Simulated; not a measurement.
# Timings for SnSi2H8O2: LDA, CCSD(T) and more

SnSi2H8O2 (SMILES [SiH3][O][SnH2][O][SiH3]) has 13 atoms, and is taken here as neutral and with spin multiplicity 1. A run at the CCSD(T)/def2-SVP level (130 basis functions) took 13 s, on 4 threads of an Arm Neoverse V2.

Neighbour distances: Sn–O 1.95 Å, Si–O 1.63 Å, Sn–H 1.70 Å, Si–H 1.49 Å. Single points, run with an electronic-structure code. Settings: core potential. Each one ran with 4 threads of an Arm Neoverse V2.

| Method | Basis | Energy (hartree) | Correlation energy (hartree) | HOMO–LUMO gap (eV) | Dipole (D) | Wall time | Notes |
| --- | --- | --- | --- | --- | --- | --- | --- |
| LDA | def2-TZVPP (308 functions) | −944.91889 | – | 5.09 | – | 1.6 s |  |
| revPBE-D4 | def2-TZVPP (308 functions) | −948.61358 | – | 5.33 | – | 2.6 s |  |
| B97M-V | def2-TZVPP (308 functions) | −948.53970 | – | 5.89 | – | 12 s |  |
| r²SCAN-D4 | def2-TZVPP (308 functions) | −948.68010 | – | 5.94 | 2.17 | 6.5 s | also forces |
| HSE06-D4 | def2-TZVPP (308 functions) | −948.29962 | – | 6.88 | – | 4.8 s |  |
| PBE0-D4 | def2-TZVPP (308 functions) | −948.32270 | – | 7.65 | – | 4.5 s |  |
| r²SCANh-D4 | def2-TZVPP (308 functions) | −948.65643 | – | 6.81 | – | 7.5 s |  |
| PBE-QIDH | def2-TZVPP (308 functions) | −947.93719 | – | – | – | 8.0 s | 16 frozen orbitals |
| MP2 | def2-TZVPP (308 functions) | −946.85941 | −1.05344 | – | – | 5.5 s | 16 frozen orbitals |
| RPA@PBE | def2-TZVPP (308 functions) | −947.42898 | −1.71251 | – | – | 8.5 s | 16 frozen orbitals |
| CCSD(T) | def2-SVP (130 functions) | −946.14335 | −0.76283 | – | – | 13 s | 16 frozen orbitals |

On like hardware and at like settings, PBE-QIDH/def2-TZVPP took about 4.9 times as long as LDA/def2-TZVPP, MP2/def2-TZVPP about 3.3 times and RPA@PBE/def2-TZVPP about 5.2 times. No ratio to LDA/def2-TZVPP is drawn for r²SCAN-D4/def2-TZVPP or CCSD(T)/def2-SVP, since the runs differ in settings.

The CCSD(T)/def2-SVP run was launched with `dft run in.yaml --threads 4 --pin off --events-out ev --progress --plain --max-ram 11315MiB`.

Times are wall-clock times, each measured once on a shared host, where other jobs can slow it. The program was a development build of December 2026, and later builds may differ in speed. Unless noted, its times include a search for a lower state from other starts. Results belong to these settings; their convergence is not shown here.
